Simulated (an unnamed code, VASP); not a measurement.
# OsB2Sb3: results and run times by method

The system is a crystal of composition OsB2Sb3. A relaxation of cell and atoms at the r²SCAN level (6 atoms, 6×6×12 k mesh) needed 40 min in VASP, with 1 MPI rank on an AMD EPYC (Zen 5).

Starting cell: 6 atoms, space group P6/mmm, edges of 6.370, 6.370 and 3.173 Å, angles of 90°, 90° and 120°, 18.58 Å³ per atom. Relaxation of cell and atoms, run with VASP 6.6.1. Further output: populations. Settings: plane waves to 660 eV with PAW (B, Os, Sb); a 6×6×12 k mesh; spin-polarised. r²SCAN took 40 min with 1 MPI rank on an AMD EPYC (Zen 5). Result: relaxed volume 18.51 Å³/atom, no gap, net moment 1.87 μB.

The time of r²SCAN includes a first relaxation with PBE, which took 7.7 min.

The starting cell is the same as at the start above. Relaxation of cell and atoms, computed with the unnamed code. Further output: populations. Settings: plane waves to 420 eV with PAW; a 6×6×12 k mesh; spin-polarised. PBE result: relaxed volume 18.55 Å³/atom, no gap, net moment 1.40 μB.

Each step of the r²SCAN run was launched with `mpirun -np 1 vasp_std > vasp.out`.

Each time is the wall time of a single run on a host shared with other jobs, which makes it rough. The unnamed code was a development build of December 2026. The results hold for the settings shown, and need not be converged.
